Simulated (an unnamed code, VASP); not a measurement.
# Ba3PN at 3 levels of theory: results, times and hardware

The system is a crystal of composition Ba3PN. A run at the HSE06 level (5 atoms, 2×2×2 k mesh) needed 17 s in the unnamed code, on 4 threads of an Arm Neoverse N1.

Cell: 5 atoms, space group Pm-3m, edges of 5.380 Å, angles of 90°, 31.15 Å³ per atom. Single points with forces and stress, run with the unnamed code. Settings: no spin polarisation.

| Method | Basis | k mesh | Gap (eV) | Pressure (GPa) | Wall time | Hardware | Notes |
| --- | --- | --- | --- | --- | --- | --- | --- |
| PBE | PAW, 420 eV | 6×6×6 | 0.03 | 0.4 | 3.1 s | 2 threads, Arm Neoverse V2 | also bands on a path |
| r²SCAN | PAW, 500 eV | 4×4×4 | 0.23 | 0.0 | 4.8 s | 4 threads, Arm Neoverse N1 |  |
| HSE06 | PAW, 420 eV | 2×2×2 | 0.65 | 0.7 | 17 s | 4 threads, Arm Neoverse N1 |  |

No ratio to PBE is drawn for r²SCAN or HSE06, since the runs differ in hardware and settings.

The starting cell is the same as above. Relaxation of cell and atoms, computed with VASP 6.6.1. Settings: plane waves to 600 eV with PAW (Ba_sv, N, P); a 4×4×4 k mesh; no spin polarisation. r²SCAN result: relaxed volume 32.04 Å³/atom, gap 0.09 eV.

The HSE06 run was launched with `dft run input.yaml --threads 4 --pin off --max-ram 4608MiB --backend cpu --events-out ev --progress --plain --runs-dir out`.

Each time is the wall time of a single run on a shared host, where other jobs can slow it. The unnamed code was a development build of December 2026, and later builds may differ in speed. Gaps are read on the k mesh, which can miss the band edges. Results belong to these settings; their convergence is not shown here.
